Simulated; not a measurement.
# C9H15Al: results and run times by method

C9H15Al has 25 atoms, and is taken here as neutral and with spin multiplicity 1. A run at the CCSD(T)/def2-TZVPP level (531 basis functions) finished in 45 s, on one NVIDIA H100 GPU and 4 threads of an AMD EPYC 7R13 (Zen 3).

Neighbour distances: Al–C 1.98 to 2.32 Å, C–C 1.33 to 1.48 Å, C–H 1.08 to 1.10 Å. Single points, run with an electronic-structure code. Hardware for each run: one NVIDIA H100 GPU and 4 threads of an AMD EPYC 7R13 (Zen 3).

| Method | Basis | Energy (hartree) | Correlation energy (hartree) | HOMO–LUMO gap (eV) | Dipole (D) | Wall time | Notes |
| --- | --- | --- | --- | --- | --- | --- | --- |
| BLYP-D4 | def2-TZVPP (531 functions) | −594.36372 | – | 3.53 | – | 2.9 s |  |
| revPBE-D4 | def2-TZVPP (531 functions) | −594.40893 | – | 3.55 | – | 3.7 s |  |
| B97M-V | def2-TZVPP (531 functions) | −594.46293 | – | 3.91 | – | 4.5 s |  |
| r²SCAN-D4 | def2-TZVPP (531 functions) | −594.26503 | – | 3.86 | 1.66 | 3.7 s | also forces |
| CAM-B3LYP-D4 | def2-TZVPP (531 functions) | −594.31264 | – | 7.80 | – | 2.8 s |  |
| HSE06-D4 | def2-TZVPP (531 functions) | −593.93971 | – | 4.69 | – | 2.9 s |  |
| PBE0-D4 | def2-TZVPP (531 functions) | −593.96858 | – | 5.46 | – | 2.7 s |  |
| B2PLYP | def2-TZVPP (531 functions) | −594.04875 | – | – | – | 4.0 s | 14 frozen orbitals |
| MP2 | def2-QZVPP (1033 functions) | −593.24019 | −1.68253 | – | – | 8.5 s | 14 frozen orbitals |
| RPA@PBE | def2-TZVPP (531 functions) | −594.07381 | −2.63695 | – | – | 6.5 s | 14 frozen orbitals |
| CCSD(T) | def2-TZVPP (531 functions) | −593.27765 | −1.74266 | – | – | 45 s | 14 frozen orbitals |

No ratio to BLYP-D4/def2-TZVPP is drawn for the higher levels, because of different settings or a GPU on a shared host.

The CCSD(T)/def2-TZVPP run was launched with `dft run in.yaml --threads 4 --pin off --events-out ev --progress --plain --max-ram 46080MiB --backend cuda --devices 0, --max-vram 37GiB`.

Each time is the wall time of a single run on a host shared with other jobs, which makes it rough. Other jobs may have used the GPU too. The program was a development build of December 2026, and later builds may differ in speed. Unless noted, its times include a search for a lower state from other starts. Results belong to these settings; their convergence is not shown here.
